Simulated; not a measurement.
# What r²SCAN and PBE0 cost for Si2H5S

Si2H5S (SMILES [SiH2]=[S+][SiH3]) has 8 atoms, and is taken here with a charge of +1 and with spin multiplicity 3, which need not be its ground state. A run at the PBE0/def2-TZVPD level (177 basis functions) needed 18 s, on 1 thread of an AMD EPYC (Zen 3).

Neighbour distances: Si–S 2.02 to 2.26 Å, Si–H 1.48 to 1.49 Å. Single point, run with an electronic-structure code. Settings: def2-TZVPD (177 functions); unrestricted. PBE0 took 18 s on 1 thread of an AMD EPYC (Zen 3). Result: energy −979.43245 hartree.

Another geometry was used too. Neighbour distances: Si–S 2.04 to 2.34 Å, Si–H 1.45 to 1.46 Å. Single point, run with an electronic-structure code. Settings: def2-SVP (79 functions); unrestricted; no search from other starts. r²SCAN-D4 took 11 s on 1 thread of an AMD EPYC (Zen 3). Result: energy −979.39541 hartree.

The PBE0/def2-TZVPD run was launched with `dft run input.yaml --threads 1 --pin off --max-ram 2610MiB --events-out events.jsonl --progress --plain --runs-dir runs`.

Times are wall-clock times, each measured once on a host shared with other jobs, which makes it rough. The times of the program are those of a development build of December 2026. Unless noted, its times include a search for a lower state from other starts. Results belong to these settings; their convergence is not shown here.
